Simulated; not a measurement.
What PBE and PBE0 cost for Rb6

Rb6 has 6 atoms, and is taken here with a charge of +1 and with spin multiplicity 2. A run at the PBE0/def2-TZVP level (198 basis functions) finished in 54 s, on 2 threads of an Intel Xeon Platinum 8259CL (Cascade Lake), building on an earlier run.

Neighbour distances: Rb–Rb 4.72 to 4.89 Å. Single points, run with an electronic-structure code. Settings: def2-TZVP (198 functions); unrestricted; no search from other starts; core potential; started from an earlier run. Each one ran with 2 threads of an Intel Xeon Platinum 8259CL (Cascade Lake).

Method  Energy (hartree)  Wall time
PBE     −144.45757        40 s
r²SCAN  −144.53137        82 s
PBE0    −144.44982        54 s

No ratio to PBE is drawn for r²SCAN or PBE0, because of a start from an earlier run. ⟨S²⟩ of the unrestricted determinant reaches 1.25, against 0.75 for a pure spin state.

The PBE0 run was launched with:
    dft run in.yaml --threads 2 --pin off --events-out ev --progress --plain --max-ram 4352MiB

Each time is the wall time of a single run on a host shared with other jobs, which makes it rough. The times of the program are those of a development build of December 2026. Results belong to these settings; their convergence is not shown here.
